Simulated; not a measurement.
# How long does r²SCAN take for TiPb?

The system is a crystal of composition TiPb. A relaxation of cell and atoms at the r²SCAN level (8 atoms, 4×6×4 k mesh) needed 5.7 min, on 2 threads of a virtual AMD Turin (Zen 5).

Starting cell: 8 atoms, space group Pnma, edges of 7.063, 3.949 and 5.419 Å, angles of 90°, 18.89 Å³ per atom. Relaxation of cell and atoms, run with an electronic-structure code. Settings: plane waves to 500 eV with PAW; a 4×6×4 k mesh; no spin polarisation. r²SCAN took 5.7 min on 2 threads of a virtual AMD Turin (Zen 5). Result: relaxed volume 21.21 Å³/atom, no gap.

Starting cell: 8 atoms, space group Cmcm, edges of 8.076, 4.077 and 5.015 Å, angles of 90°, 20.64 Å³ per atom. Relaxation of cell and atoms, computed with an electronic-structure code. Settings: plane waves to 420 eV with PAW; a 6×10×8 k mesh; no spin polarisation. PBEsol took 4.7 min on 2 threads of an Intel Xeon Platinum 8488C (Sapphire Rapids). Result: relaxed volume 20.67 Å³/atom, no gap.

The r²SCAN run was launched with `dft run input.yaml --threads 2 --pin off --max-ram 5120MiB --backend cpu --events-out ev --progress --plain --runs-dir out`.

Times are wall-clock times, each measured once on a shared host, where other jobs can slow it. The program was a development build of December 2026, and later builds may differ in speed. Results belong to these settings; their convergence is not shown here.
